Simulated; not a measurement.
What PBE and CCSD(T) cost for Cu3H2

Cu3H2 has 5 atoms, and is taken here with a charge of +1 and with spin multiplicity 5, which need not be its ground state. A run at the CCSD(T)/def2-TZVP level (147 basis functions) finished in 79 s, on 4 threads of an Arm Neoverse V2, building on an earlier run. Every run below took under five minutes.

Neighbour distances: Cu–H 1.61 to 1.73 Å. Single points, run with an electronic-structure code. Settings: unrestricted; no search from other starts. Hardware for each run: 4 threads of an Arm Neoverse V2.

Method      Basis                      Energy (hartree)  Correlation energy (hartree)  Wall time  Notes
BLYP-D4     def2-TZVP (147 functions)  −4922.65484       –                             3.6 s      started from an earlier run
PBE-D4      def2-TZVP (147 functions)  −4921.61800       –                             3.3 s      started from an earlier run
r²SCAN-D4   def2-TZVP (147 functions)  −4922.31028       –                             8.0 s      started from an earlier run
HF          STO-3G (56 functions)      −4862.30242       –                             21 s
B3LYP-D4    def2-TZVP (147 functions)  −4922.49745       –                             6.0 s      started from an earlier run
PBE0-D4     def2-TZVP (147 functions)  −4921.60090       –                             7.0 s      started from an earlier run
r²SCAN0-D4  def2-TZVP (147 functions)  −4922.14757       –                             14 s       started from an earlier run
B2PLYP      def2-TZVP (147 functions)  −4921.39515       –                             10 s       27 frozen orbitals; started from an earlier run
RPA@PBE     def2-TZVP (147 functions)  −4919.05820       −1.63546                      5.0 s      27 frozen orbitals; started from an earlier run
CCSD(T)     def2-TZVP (147 functions)  −4918.71720       −1.00968                      79 s       27 frozen orbitals; started from an earlier run

No ratio to PBE-D4/def2-TZVP is drawn for the higher levels, because of different settings or a start from an earlier run. ⟨S²⟩ of the unrestricted determinant reaches 9.12, against 6.00 for a pure spin state.

The CCSD(T)/def2-TZVP run was launched with:
    dft run in.yaml --threads 4 --pin off --events-out ev --progress --plain --max-ram 3916MiB

Each time is the wall time of a single run on a shared host, where other jobs can slow it. The times of the program are those of a development build of December 2026. Results belong to these settings; their convergence is not shown here.
